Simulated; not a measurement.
# The cost of calculations on Ni2O

Ni2O has 3 atoms, and is taken here with a charge of −1 and with spin multiplicity 2. A run at the PBE0-D4/def2-TZVPD level (136 basis functions) finished in 2.8 min, on 4 threads of an Arm Neoverse V2. Every run below took under five minutes.

Neighbour distances: Ni–Ni 2.26 Å, Ni–O 1.72 Å. Single points, computed with an electronic-structure code. Settings: def2-TZVPD (136 functions); unrestricted. Hardware for each run: 4 threads of an Arm Neoverse V2.
- PBE-D4 (no search from other starts; started from an earlier run): 7.5 s; energy −3091.43058 hartree
- r²SCAN-D4 (no search from other starts; started from an earlier run): 28 s; energy −3091.88046 hartree
- PBE0-D4: 2.8 min; energy −3091.35128 hartree

No ratio to PBE-D4 is drawn for r²SCAN-D4 or PBE0-D4, because of different settings or a start from an earlier run. The highest filled level lies above zero in at least one run, where the extra charge is then held only by the finite basis. ⟨S²⟩ of the unrestricted determinant reaches 1.64, against 0.75 for a pure spin state.

The PBE0-D4 run was launched with `dft run in.yaml --threads 4 --pin off --events-out ev --progress --plain --max-ram 3916MiB`.

Times are wall-clock times, each measured once on a host shared with other jobs, which makes it rough. The times of the program are those of a development build of December 2026. Unless noted, its times include a search for a lower state from other starts. Results belong to these settings; their convergence is not shown here.
